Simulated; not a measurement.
# CH6BF2NO: results and run times by method

CH6BF2NO has 12 atoms, and is taken here as neutral and with spin multiplicity 1. A geometry optimisation at the BHLYP/def2-SVP level (114 basis functions) needed 41 s, on 4 threads of an AMD EPYC 9R45 (Zen 5).

Neighbour distances at the start include: B–F 1.31 to 1.32 Å, C–N 1.44 Å, B–N 1.47 Å, O–H 0.96 to 0.98 Å. No bond of normal length joins CH4BF2N and H2O, which come within 2.26 Å. Geometry optimisation, run with an electronic-structure code. Settings: def2-SVP (114 functions). BHLYP took 41 s on 4 threads of an AMD EPYC 9R45 (Zen 5). Result: energy −395.91696 hartree, dipole 1.21 D.

Neighbour distances at the start include: B–F 1.33 to 1.35 Å, C–N 1.46 Å, B–N 1.48 Å, O–H 0.98 Å. No bond of normal length joins CH4BF2N and H2O, which come within 2.32 Å. Geometry optimisation, run with an electronic-structure code. Settings: 6-31G* (102 functions). PBE-D4 took 28 s on 2 threads of an Intel Xeon Platinum 8259CL (Cascade Lake). Result: energy −395.93828 hartree, dipole 3.79 D.

The BHLYP/def2-SVP run was launched with `dft run input.yaml --threads 4 --pin off --max-ram 5120MiB --backend cpu --events-out ev --progress --plain --runs-dir out`.

Each time is the wall time of a single run on a shared host, where other jobs can slow it. The times of the program are those of a development build of December 2026. Unless noted, its times include a search for a lower state from other starts. The results hold for the settings shown, and need not be converged.
